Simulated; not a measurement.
# What PBE and CCSD(T) cost for MgGaH2F

MgGaH2F has 5 atoms, and is taken here as neutral and with spin multiplicity 1. A run at the CCSD(T)/def2-TZVPP level (139 basis functions) needed 23 s, on 2 threads of an Arm Neoverse V2. Every run below took under a minute.

Neighbour distances: Mg–Ga 3.09 Å, Ga–F 1.93 Å, Mg–F 2.06 Å, H–H 0.75 Å. No bond of normal length joins MgGaF and H2, which come within 3.04 Å. Single points, computed with an electronic-structure code. Settings: def2-TZVPP (139 functions). Hardware for each run: 2 threads of an Arm Neoverse V2.
- PBE-D4: 1.4 s; energy −2225.53994 hartree
- r²SCAN-D4: 2.9 s; energy −2225.95914 hartree
- B3LYP-D4: 1.6 s; energy −2226.13583 hartree
- PBE0-D4: 1.6 s; energy −2225.58838 hartree, HOMO–LUMO gap 2.59 eV
- ωB97M-V: 6.0 s; energy −2225.90016 hartree
- CCSD(T) (11 frozen orbitals): 23 s; energy −2224.24216 hartree, correlation energy −0.71973 hartree

With matching settings and hardware, r²SCAN-D4 took about 2.1 times as long as PBE-D4, ωB97M-V about 4.5 times and CCSD(T) about 17 times.

The CCSD(T) run was launched with `dft run in.yaml --threads 2 --pin off --events-out ev --progress --plain --max-ram 4352MiB`.

Times are wall-clock times, each measured once on a host shared with other jobs, which makes it rough. The program was a development build of December 2026, and later builds may differ in speed. Unless noted, its times include a search for a lower state from other starts. Results belong to these settings; their convergence is not shown here.
